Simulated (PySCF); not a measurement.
# How long does PBE0 take for C4H9N?

C4H9N (SMILES CC=CCN) has 14 atoms, and is taken here as neutral and with spin multiplicity 1. A TDDFT calculation at the PBE0/def2-SVPD level (172 basis functions) needed 13 s in PySCF, on 1 thread of an Arm Neoverse V2.

Neighbour distances: C–N 1.46 Å, C–C 1.32 to 1.50 Å, N–H 1.02 Å, C–H 1.08 to 1.10 Å. TDDFT calculations with polarisability, run with PySCF 2.14.0 (with in-house routines). Settings: def2-SVPD (172 functions); density fitting. Each one ran with 1 thread of an Arm Neoverse V2.

| Method | Lowest singlet excitation (eV) | HOMO–LUMO gap (eV) | Wall time | Notes |
| --- | --- | --- | --- | --- |
| PW91 | 5.09 | 4.76 | 15 s | 3 singlets and 2 triplets; Tamm–Dancoff |
| PBE0 | 6.03 | 7.15 | 13 s | 6 singlets and 2 triplets |

No cost ratio is given, since the runs differ in settings.

Each time is the wall time of a single run on a host shared with other jobs, which makes it rough. The results hold for the settings shown, and need not be converged.
